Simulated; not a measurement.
# Timings for C3H10AlO: HF and r²SCAN

C3H10AlO (SMILES C[CH2][AlH][OH+]C) has 15 atoms, and is taken here with a charge of +1 and with spin multiplicity 1. A run at the r²SCAN-D4/def2-SVP level (124 basis functions) finished in 2.5 s, on 2 threads of an Arm Neoverse V1.

Neighbour distances include: Al–O 1.83 Å, Al–C 1.97 Å, C–O 1.45 Å, C–C 1.54 Å. Single points, computed with an electronic-structure code. Hardware for each run: 2 threads of an Arm Neoverse V1.

| Method | Basis | Energy (hartree) | Wall time | Notes |
| --- | --- | --- | --- | --- |
| r²SCAN-D4 | def2-SVP (124 functions) | −437.38404 | 2.5 s | no search from other starts |
| HF | STO-3G (39 functions) | −430.81958 | 0.18 s |  |

No ratio is drawn from the two times, since the runs differ in settings.

The r²SCAN-D4/def2-SVP run was launched with `dft run input.yaml --threads 2 --pin off --max-ram 4350MiB --events-out events.jsonl --progress --plain --runs-dir runs`.

Times are wall-clock times, each measured once on a host shared with other jobs, which makes it rough. The times of the program are those of a development build of December 2026. Unless noted, its times include a search for a lower state from other starts. Results belong to these settings; their convergence is not shown here.
